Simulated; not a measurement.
# How long does CCSD(T) take for C6H6BN?

C6H6BN (SMILES BC1=CC(C#N)=CC1) has 14 atoms, and is taken here as neutral and with spin multiplicity 1. A run at the CCSD(T)/def2-SVP level (142 basis functions) took 21 s, on 2 threads of an Intel Xeon 6975P-C (Granite Rapids). Every run below took under a minute.

Neighbour distances include: C–N 1.16 Å, C–C 1.36 to 1.50 Å, B–C 1.53 Å, C–H 1.09 to 1.11 Å. Single points, run with an electronic-structure code. Each run used 2 threads of an Intel Xeon 6975P-C (Granite Rapids).

| Method | Basis | Energy (hartree) | Correlation energy (hartree) | Wall time | Notes |
| --- | --- | --- | --- | --- | --- |
| MP2 | def2-TZVPP (332 functions) | −311.11508 | −1.21957 | 14 s | 8 frozen orbitals |
| CCSD(T) | def2-SVP (142 functions) | −310.65666 | −1.10439 | 21 s | 8 frozen orbitals |

No cost ratio is given, since the runs differ in settings.

Another geometry was used too. Neighbour distances include: C–N 1.15 Å, C–C 1.36 to 1.51 Å, B–C 1.53 Å, C–H 1.08 to 1.09 Å. Single point, computed with an electronic-structure code. Settings: def2-SVP (142 functions); no search from other starts. r²SCAN-D4 took 1.9 s on 2 threads of an Intel Xeon 6975P-C (Granite Rapids). Result: energy −311.36515 hartree, HOMO–LUMO gap 3.43 eV.

The CCSD(T)/def2-SVP run was launched with `dft run input.yaml --threads 2 --pin off --max-ram 5220MiB --events-out events.jsonl --progress --plain --runs-dir runs`.

Each time is the wall time of a single run on a shared host, where other jobs can slow it. The program was a development build of December 2026, and later builds may differ in speed. Unless noted, its times include a search for a lower state from other starts. The results hold for the settings shown, and need not be converged.
